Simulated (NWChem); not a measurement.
# Timings for C3H6B: HF, B2PLYP and more

C3H6B (SMILES [BH]CC=C) has 10 atoms, and is taken here as neutral and with spin multiplicity 2. A run at the B2PLYP/6-31G level (48 basis functions) needed 34 s in NWChem, on 1 thread of an Intel Xeon 6975P-C (Granite Rapids).

Neighbour distances: C–C 1.32 to 1.50 Å, B–C 1.56 Å, C–H 1.08 to 1.10 Å, B–H 1.17 Å. Single points, computed with NWChem 7.3.0. Settings: unrestricted. Each run used 1 thread of an Intel Xeon 6975P-C (Granite Rapids).

| Method | Basis | Energy (hartree) | Dipole (D) | Wall time | Notes |
| --- | --- | --- | --- | --- | --- |
| HF | def2-SVP (86 functions) | −141.57684 | 0.80 | 35 s | also forces |
| B3LYP | 6-31G* (72 functions) | −142.65827 | 0.82 | 53 s | Cartesian functions; also forces |
| PBE0 | def2-SVP (86 functions) | −142.36501 | 1.02 | 64 s | also forces |
| B2PLYP | 6-31G (48 functions) | −142.38460 | – | 34 s | 4 frozen orbitals |

No ratio to HF/def2-SVP is drawn for B3LYP/6-31G*, PBE0/def2-SVP or B2PLYP/6-31G, since the runs differ in settings.

The B2PLYP/6-31G run was launched with `nwchem c3h6b.nw > c3h6b.out`.

Times are wall-clock times, each measured once on a shared host, where other jobs can slow it. Results belong to these settings; their convergence is not shown here.
